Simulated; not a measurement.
# LiBeBSi at 2 levels of theory: results, times and hardware

LiBeBSi has 4 atoms, and is taken here as neutral and with spin multiplicity 1. A run at the CCSD(T)/def2-TZVPP level (111 basis functions) needed 20 s, on 1 thread of an Intel Xeon at 2.5 GHz (Skylake/Cascade Lake).

Neighbour distances include: B–Si 1.86 Å, Be–Si 2.17 Å, Li–Si 2.80 Å, Be–B 1.70 Å. Single points, run with an electronic-structure code. Hardware for each run: 1 thread of an Intel Xeon at 2.5 GHz (Skylake/Cascade Lake).
- PBE0 (def2-TZVPD, 119 functions; also forces): 8.5 s; energy −336.29564 hartree, HOMO–LUMO gap 2.75 eV, dipole 5.63 D
- CCSD(T) (def2-TZVPP, 111 functions; 6 frozen orbitals): 20 s; energy −335.94254 hartree, correlation energy −0.38124 hartree

No ratio is drawn from the two times, since the runs differ in settings.

The CCSD(T)/def2-TZVPP run was launched with `dft run input.yaml --threads 1 --pin off --max-ram 2610MiB --events-out events.jsonl --progress --plain --runs-dir runs`.

Times are wall-clock times, each measured once on a shared host, where other jobs can slow it. The times of the program are those of a development build of December 2026. Unless noted, its times include a search for a lower state from other starts. Results belong to these settings; their convergence is not shown here.
